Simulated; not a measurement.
# Timings for NiN2H4: PBE, CCSD(T) and more

NiN2H4 has 7 atoms, and is taken here with a charge of +1 and with spin multiplicity 4, which need not be its ground state. A run at the CCSD(T)/def2-TZVP level (131 basis functions) took 77 s, on 4 threads of an Arm Neoverse V2, building on an earlier run. Every run below took under five minutes.

Neighbour distances: Ni–N 1.79 Å, N–H 1.01 Å. Single points, computed with an electronic-structure code. Settings: def2-TZVP (131 functions); unrestricted; no search from other starts; started from an earlier run. Hardware for each run: 4 threads of an Arm Neoverse V2.

| Method | Energy (hartree) | Correlation energy (hartree) | Wall time | Notes |
| --- | --- | --- | --- | --- |
| PBE-D4 | −1619.63258 | – | 3.8 s |  |
| r²SCAN-D4 | −1619.92877 | – | 7.0 s |  |
| PBE0-D4 | −1619.62721 | – | 4.3 s |  |
| CCSD(T) | −1618.83119 | −0.99604 | 77 s | 7 frozen orbitals |

No ratio to PBE-D4 is drawn for r²SCAN-D4, PBE0-D4 or CCSD(T), because of different settings or a start from an earlier run. The T1 diagnostic reaches 0.065, so coupled cluster is less dependable here than usual.

The CCSD(T) run was launched with `dft run in.yaml --threads 4 --pin off --events-out ev --progress --plain --max-ram 3916MiB`.

Times are wall-clock times, each measured once on a shared host, where other jobs can slow it. The times of the program are those of a development build of December 2026. Results belong to these settings; their convergence is not shown here.
